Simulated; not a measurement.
# The cost of calculations on C5H5NS2

C5H5NS2 (SMILES C=Nc1csc(S)c1) has 13 atoms, and is taken here as neutral and with spin multiplicity 1. A run at the r²SCAN-D4/def2-SVP level (145 basis functions) took 1.8 s, on 4 threads of an Arm Neoverse V2. Every run below took under ten seconds.

Neighbour distances include: C–S 1.72 to 1.75 Å, C–N 1.26 to 1.38 Å, C–C 1.36 to 1.42 Å, S–H 1.33 Å. Single points, computed with an electronic-structure code. Each one ran with 4 threads of an Arm Neoverse V2.

| Method | Basis | Energy (hartree) | Wall time | Notes |
| --- | --- | --- | --- | --- |
| r²SCAN-D4 | def2-SVP (145 functions) | −1044.00457 | 1.8 s | no search from other starts |
| HF | STO-3G (53 functions) | −1029.95536 | 0.18 s |  |

No cost ratio is given, since the runs differ in settings.

The r²SCAN-D4/def2-SVP run was launched with `dft run input.yaml --threads 4 --pin off --max-ram 7830MiB --events-out events.jsonl --progress --plain --runs-dir runs`.

Times are wall-clock times, each measured once on a shared host, where other jobs can slow it. The program was a development build of December 2026, and later builds may differ in speed. Unless noted, its times include a search for a lower state from other starts. The results hold for the settings shown, and need not be converged.
